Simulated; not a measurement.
CH6BSn: results and run times by method

CH6BSn (SMILES B[CH2][SnH2+]) has 9 atoms, and is taken here with a charge of +1 and with spin multiplicity 1. A run at the PBE0-D4/def2-TZVPP level (196 basis functions) took 4.1 s, on 4 threads of an Arm Neoverse N1. Every run below took under a minute.

Neighbour distances include: Sn–C 2.31 Å, B–C 1.49 Å, Sn–H 1.75 to 1.84 Å, C–H 1.12 to 1.16 Å. The geometry need not be a minimum. Single points with forces, run with an electronic-structure code. Settings: def2-TZVPP (196 functions); core potential. Each run used 4 threads of an Arm Neoverse N1.

Method        Energy (hartree)  HOMO–LUMO gap (eV)  Wall time
LDA           −279.48058        –                   1.9 s
PBE-D4        −280.42381        –                   2.7 s
r²SCAN-D4     −280.56205        –                   4.8 s
CAM-B3LYP-D4  −280.46760        –                   4.5 s
PBE0-D4       −280.44652        4.48                4.1 s
ωB97M-V       −280.42646        –                   11 s

With matching settings and hardware, r²SCAN-D4 took about 1.8 times as long as PBE-D4, and ωB97M-V about 4.1 times.

The PBE0-D4 run was launched with:
    dft run in.yaml --threads 4 --pin off --events-out ev --progress --plain --max-ram 5222MiB

Each time is the wall time of a single run on a shared host, where other jobs can slow it. The times of the program are those of a development build of December 2026. Unless noted, its times include a search for a lower state from other starts. Results belong to these settings; their convergence is not shown here.
